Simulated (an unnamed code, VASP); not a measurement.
# Timings for AuAlO2: PBE and r²SCAN

The system is a crystal of composition AuAlO2. A run at the r²SCAN level (8 atoms, 10×10×2 k mesh) took 6.8 min in VASP, with 1 MPI rank on an AMD EPYC 7R13 (Zen 3).

Starting cell: 8 atoms, space group P6_3/mmc, edges of 2.931, 2.931 and 12.351 Å, angles of 90°, 90° and 120°, 11.49 Å³ per atom. Relaxation of cell and atoms, run with the unnamed code. Settings: plane waves to 420 eV with PAW; a 12×12×4 k mesh; no spin polarisation; PBE. Result: relaxed volume 11.48 Å³/atom, gap 0.62 eV.

Another cell: 8 atoms, space group P6_3/mmc, edges of 2.804, 2.804 and 11.997 Å, angles of 90°, 90° and 120°, 10.21 Å³ per atom. Single point with forces, stress and fields on a grid, run with VASP 6.6.1. Settings: plane waves to 660 eV with PAW (Al, Au, O); a 10×10×2 k mesh; no spin polarisation. r²SCAN took 6.8 min with 1 MPI rank on an AMD EPYC 7R13 (Zen 3). Result: gap 1.13 eV, pressure 19.9 GPa, largest force 0.049 eV/Å.

The time of r²SCAN includes a first step with PBE, which took 72 s.

Each step of the r²SCAN run was launched with `mpirun -np 1 vasp_std > vasp.out`.

Times are wall-clock times, each measured once on a host shared with other jobs, which makes it rough. Gaps are read on the k mesh, which can miss the band edges. The results hold for the settings shown, and need not be converged.
